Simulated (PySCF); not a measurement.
# How long does B3LYP take for C13H18O3?

C13H18O3 (SMILES CC(=O)C=CC1(O)C(C)=CC(=O)CC1(C)C) has 34 atoms, and is taken here as neutral and with spin multiplicity 1. An NMR calculation at the B3LYP/pcSseg-1 level (362 basis functions) needed 3.7 min in PySCF, on 1 thread of an Intel Xeon at 2.3 GHz. Every run below took under ten minutes.

Neighbour distances: C–O 1.21 to 1.41 Å, C–C 1.33 to 1.56 Å, O–H 0.96 Å, C–H 1.08 to 1.09 Å. NMR calculations, run with PySCF 2.14.0 (with in-house routines). Settings: pcSseg-1 (362 functions); density fitting. Each run used 1 thread of an Intel Xeon at 2.3 GHz.

| Method | Mean C shielding (ppm) | Mean H shielding (ppm) | HOMO–LUMO gap (eV) | Wall time |
| --- | --- | --- | --- | --- |
| PBE | 83.8 | 29.09 | 2.65 | 5.3 min |
| B3LYP | 82.3 | 29.31 | 4.76 | 3.7 min |
| PBE0 | 88.3 | 29.18 | 5.20 | 3.8 min |

On like hardware and at like settings, PBE0 took about 0.71 times as long as PBE. A ratio under one can come from fewer iterations or a quieter host.

Times are wall-clock times, each measured once on a shared host, where other jobs can slow it. Results belong to these settings; their convergence is not shown here.
